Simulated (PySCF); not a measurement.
# C3H7ClO2S: results and run times by method

C3H7ClO2S (SMILES CCCS(=O)(=O)Cl) has 14 atoms, and is taken here as neutral and with spin multiplicity 1. An NMR calculation at the PBE0/pcSseg-1 level (168 basis functions) finished in 16 s in PySCF, on 1 thread of an Arm Neoverse V2. Every run below took under a minute.

Neighbour distances include: S–Cl 2.11 Å, S–O 1.45 Å, C–S 1.79 Å, C–C 1.52 Å. NMR calculations, computed with PySCF 2.14.0 (with in-house routines). Settings: pcSseg-1 (168 functions); density fitting.
- BLYP: 29 s on 1 thread of an Arm Neoverse V1; mean C shielding 137.0 ppm, mean H shielding 29.35 ppm, HOMO–LUMO gap 4.72 eV
- KT2: 31 s on 1 thread of an Arm Neoverse V1; mean C shielding 146.6 ppm, mean H shielding 29.18 ppm, HOMO–LUMO gap 4.81 eV
- BHandHLYP: 17 s on 1 thread of an Arm Neoverse V1; mean C shielding 149.4 ppm, mean H shielding 29.50 ppm, HOMO–LUMO gap 9.66 eV
- PBE0: 16 s on 1 thread of an Arm Neoverse V2; mean C shielding 149.2 ppm, mean H shielding 29.31 ppm, HOMO–LUMO gap 7.22 eV
- ωB97X-D: 23 s on 1 thread of an Arm Neoverse V1; mean C shielding 149.3 ppm, mean H shielding 29.45 ppm, HOMO–LUMO gap 10.85 eV

With matching settings and hardware, ωB97X-D took about 0.80 times as long as BLYP. A ratio under one can come from fewer iterations or a quieter host. No ratio to BLYP is drawn for PBE0, since the runs differ in hardware.

Times are wall-clock times, each measured once on a shared host, where other jobs can slow it. The results hold for the settings shown, and need not be converged.
